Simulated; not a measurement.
# How long does RPA@PBE take for C10H22FeO4?

C10H22FeO4 has 37 atoms, and is taken here as neutral and with spin multiplicity 5, which need not be its ground state. A run at the RPA@PBE/def2-SVP level (337 basis functions) finished in 11 s, on one NVIDIA H100 GPU and 2 threads of an AMD EPYC 7R13 (Zen 3), building on an earlier run. Every run below took under a minute.

Neighbour distances: Fe–O 1.85 to 2.16 Å, C–O 1.40 to 1.43 Å, C–C 1.53 to 1.54 Å, C–H 1.10 to 1.11 Å. Single points, computed with an electronic-structure code. Settings: unrestricted; no search from other starts; started from an earlier run. Hardware for each run: one NVIDIA H100 GPU and 2 threads of an AMD EPYC 7R13 (Zen 3).
- PBE-D4 (def2-SVP, 337 functions): 7.0 s; energy −1957.22941 hartree
- r²SCAN-D4 (def2-TZVP, 611 functions; density fitting): 15 s; energy −1958.86341 hartree
- HSE06-D4 (def2-TZVP, 611 functions; density fitting): 12 s; energy −1958.20699 hartree
- PBE0-D4 (def2-SVP, 337 functions): 8.0 s; energy −1957.31944 hartree
- MP2 (def2-SVP, 337 functions; 19 frozen orbitals): 10 s; energy −1955.20685 hartree, correlation energy −2.44197 hartree
- RPA@PBE (def2-SVP, 337 functions; 19 frozen orbitals): 11 s; energy −1956.52316 hartree, correlation energy −3.98233 hartree

No ratio to PBE-D4/def2-SVP is drawn for the higher levels, because of different settings or a start from an earlier run.

The RPA@PBE/def2-SVP run was launched with `dft run in.yaml --threads 2 --pin off --events-out ev --progress --plain --max-ram 32768MiB --backend cuda --devices 0, --max-vram 18GiB`.

Times are wall-clock times, each measured once on a shared host, where other jobs can slow it. Other jobs may have used the GPU too. The times of the program are those of a development build of December 2026. Results belong to these settings; their convergence is not shown here.
